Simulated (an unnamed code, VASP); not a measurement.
# NbSi2 at 4 levels of theory: results, times and hardware

The system is a crystal of composition NbSi2. A run at the HSE06 level (9 atoms, 6×6×4 k mesh) finished in 33 s in the unnamed code, on 8 threads of an Arm Neoverse V2.

Cell: 9 atoms, space group P6_222, edges of 4.769, 4.769 and 6.573 Å, angles of 90°, 90° and 120°, 14.38 Å³ per atom. Single points with forces and stress, computed with the unnamed code. Settings: no spin polarisation.

| Method | Basis | k mesh | Gap (eV) | Pressure (GPa) | Largest force (eV/Å) | Wall time | Hardware |
| --- | --- | --- | --- | --- | --- | --- | --- |
| PBEsol | PAW (an earlier set), 420 eV | 15×15×8 | none | 0.0 | 0.004 | 12 s | 4 threads, Intel Xeon Platinum 8375C (Ice Lake) |
| r²SCAN | PAW (an earlier set), 500 eV | 9×9×6 | none | 2.2 | 0.107 | 8.6 s | 4 threads, Intel Xeon Platinum 8375C (Ice Lake) |
| HSE06 | PAW (an earlier set), 420 eV | 6×6×4 | none | 0.5 | 0.043 | 33 s | 8 threads, Arm Neoverse V2 |

No ratio to PBEsol is drawn for r²SCAN or HSE06, since the runs differ in hardware or settings.

Starting cell: 9 atoms, space group P6_222, edges of 4.819, 4.819 and 6.592 Å, angles of 90°, 90° and 120°, 14.73 Å³ per atom. Relaxations of cell and atoms, computed with VASP 6.6.1. Settings: plane waves to 600 eV with PAW (Nb_sv, Si); no spin polarisation.

| Method | k mesh | Relaxed volume (Å³/atom) | Gap (eV) |
| --- | --- | --- | --- |
| PBE | 9×9×6 | 14.73 | none |
| r²SCAN | 8×8×5 | 14.55 | none |

The HSE06 run was launched with `dft run input.yaml --threads 8 --pin off --max-ram 22528MiB --backend cpu --events-out ev --progress --plain --runs-dir out`.

Each time is the wall time of a single run on a shared host, where other jobs can slow it. The times of the unnamed code are those of a development build of December 2026. The results hold for the settings shown, and need not be converged.
